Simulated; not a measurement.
How long does CCSD(T) take for C2H4ClIO?

C2H4ClIO (SMILES CC(O)(Cl)I) has 9 atoms, and is taken here as neutral and with spin multiplicity 1. A run at the CCSD(T)/def2-TZVPP level (241 basis functions) took 1.8 min, on 4 threads of an Intel Xeon Platinum 8581C (Emerald Rapids). Every run below took under five minutes.

Neighbour distances include: C–I 2.21 Å, C–Cl 1.80 Å, C–O 1.35 Å, C–C 1.50 Å. Single points, computed with an electronic-structure code. Settings: core potential. Hardware for each run: 4 threads of an Intel Xeon Platinum 8581C (Emerald Rapids).

Method     Basis                       Energy (hartree)  Correlation energy (hartree)  HOMO–LUMO gap (eV)  Dipole (D)  Wall time  Notes
LDA        def2-TZVPP (241 functions)  −908.67114        –                             3.67                –           0.85 s
revPBE-D4  def2-TZVPP (241 functions)  −911.76837        –                             3.75                –           1.2 s
B97M-V     def2-TZVPP (241 functions)  −911.67546        –                             4.26                –           4.2 s
r²SCAN-D4  def2-TZVPP (241 functions)  −911.83781        –                             4.13                1.19        2.6 s      also forces
BHLYP-D4   def2-TZVPP (241 functions)  −911.70025        –                             7.77                –           2.3 s
HSE06-D4   def2-TZVPP (241 functions)  −911.50984        –                             5.01                –           3.0 s
PBE0-D4    def2-TZVPP (241 functions)  −911.52732        –                             5.79                –           2.4 s
B2PLYP     def2-TZVPP (241 functions)  −911.41225        –                             –                   –           4.0 s      12 frozen orbitals
MP2        def2-QZVPP (443 functions)  −910.68464        −1.51169                      –                   –           20 s       12 frozen orbitals
RPA@PBE    def2-TZVPP (241 functions)  −910.94918        −1.85504                      –                   –           3.7 s      12 frozen orbitals
CCSD(T)    def2-TZVPP (241 functions)  −910.47454        −1.32259                      –                   –           1.8 min    12 frozen orbitals

At the same numerical settings on the same kind of machine, B2PLYP/def2-TZVPP took about 3.3 times as long as revPBE-D4/def2-TZVPP, RPA@PBE/def2-TZVPP about 3.1 times and CCSD(T)/def2-TZVPP about 91 times. No ratio to revPBE-D4/def2-TZVPP is drawn for r²SCAN-D4/def2-TZVPP or MP2/def2-QZVPP, since the runs differ in settings.

The CCSD(T)/def2-TZVPP run was launched with:
    dft run in.yaml --threads 4 --pin off --events-out ev --progress --plain --max-ram 10444MiB

Times are wall-clock times, each measured once on a host shared with other jobs, which makes it rough. The times of the program are those of a development build of December 2026. Unless noted, its times include a search for a lower state from other starts. The results hold for the settings shown, and need not be converged.
